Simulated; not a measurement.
# CH10N2Si2 at 2 levels of theory: results, times and hardware

CH10N2Si2 (SMILES C[SiH2]N(N)[SiH3]) has 15 atoms, and is taken here as neutral and with spin multiplicity 1. A run at the r²SCAN-D4/def2-SVP level (128 basis functions) needed 1.7 s, on 2 threads of an Intel Xeon Platinum 8488C (Sapphire Rapids). Every run below took under ten seconds.

Neighbour distances include: Si–N 1.73 to 1.74 Å, Si–C 1.90 Å, N–N 1.44 Å, Si–H 1.45 to 1.47 Å. Single points, computed with an electronic-structure code. Each run used 2 threads of an Intel Xeon Platinum 8488C (Sapphire Rapids).
- r²SCAN-D4 (def2-SVP, 128 functions; no search from other starts): 1.7 s; energy −732.16960 hartree, HOMO–LUMO gap 5.89 eV
- HF (STO-3G, 43 functions): 0.24 s; energy −721.93334 hartree

No ratio is drawn from the two times, since the runs differ in settings.

The r²SCAN-D4/def2-SVP run was launched with `dft run input.yaml --threads 2 --pin off --max-ram 5220MiB --events-out events.jsonl --progress --plain --runs-dir runs`.

Times are wall-clock times, each measured once on a host shared with other jobs, which makes it rough. The program was a development build of December 2026, and later builds may differ in speed. Unless noted, its times include a search for a lower state from other starts. Results belong to these settings; their convergence is not shown here.
